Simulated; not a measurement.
# The cost of calculations on Cd5S

The system is a crystal of composition Cd5S. A run at the r²SCAN level (6 atoms, 12×12×4 k mesh) finished in 29 s, on 1 thread of an Intel Xeon 6975P-C (Granite Rapids). Every run below took under five minutes.

Cell: 6 atoms, space group P-3m1, edges of 3.667, 3.667 and 12.216 Å, angles of 90°, 90° and 120°, 23.70 Å³ per atom. Single points with forces and stress, run with an electronic-structure code. Settings: a 12×12×4 k mesh; no spin polarisation. Each run used 1 thread of an Intel Xeon 6975P-C (Granite Rapids).

| Method | Basis | Gap (eV) | Pressure (GPa) | Wall time | Notes |
| --- | --- | --- | --- | --- | --- |
| PBE | PAW, 420 eV | none | 0.0 | 82 s | also bands on a path, DOS, Bader charges, populations and fields on a grid |
| r²SCAN | PAW, 500 eV | none | −1.7 | 29 s |  |

No ratio is drawn from the two times, since the runs differ in settings.

The r²SCAN run was launched with `dft run input.yaml --threads 1 --pin off --max-ram 2560MiB --backend cpu --events-out ev --progress --plain --runs-dir out`.

Each time is the wall time of a single run on a shared host, where other jobs can slow it. The program was a development build of December 2026, and later builds may differ in speed. Results belong to these settings; their convergence is not shown here.
